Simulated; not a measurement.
# C6H18Ga2O2: results and run times by method

C6H18Ga2O2 has 28 atoms, and is taken here with a charge of −1 and with spin multiplicity 2. A run at the PBE0-D4/def2-SVP level (266 basis functions) took 36 s, on 4 threads of an Arm Neoverse V2. Every run below took under a minute.

Neighbour distances include: Ga–Ga 3.03 Å, Ga–O 1.99 Å, Ga–C 1.98 Å, C–O 1.42 Å. Single points, computed with an electronic-structure code. Settings: def2-SVP (266 functions); unrestricted; no search from other starts. Each one ran with 4 threads of an Arm Neoverse V2.

| Method | Energy (hartree) | Wall time | Notes |
| --- | --- | --- | --- |
| LDA | −4229.47505 | 7.0 s | started from an earlier run |
| PBE-D4 | −4237.82552 | 15 s | started from an earlier run |
| PBE0-D4 | −4237.95027 | 36 s |  |

No ratio to PBE-D4 is drawn for PBE0-D4, since the runs differ in settings. The highest filled level lies above zero in at least one run, where the extra charge is then held only by the finite basis.

The PBE0-D4 run was launched with `dft run in.yaml --threads 4 --pin off --events-out ev --progress --plain --max-ram 6963MiB`.

Each time is the wall time of a single run on a shared host, where other jobs can slow it. The times of the program are those of a development build of December 2026. The results hold for the settings shown, and need not be converged.
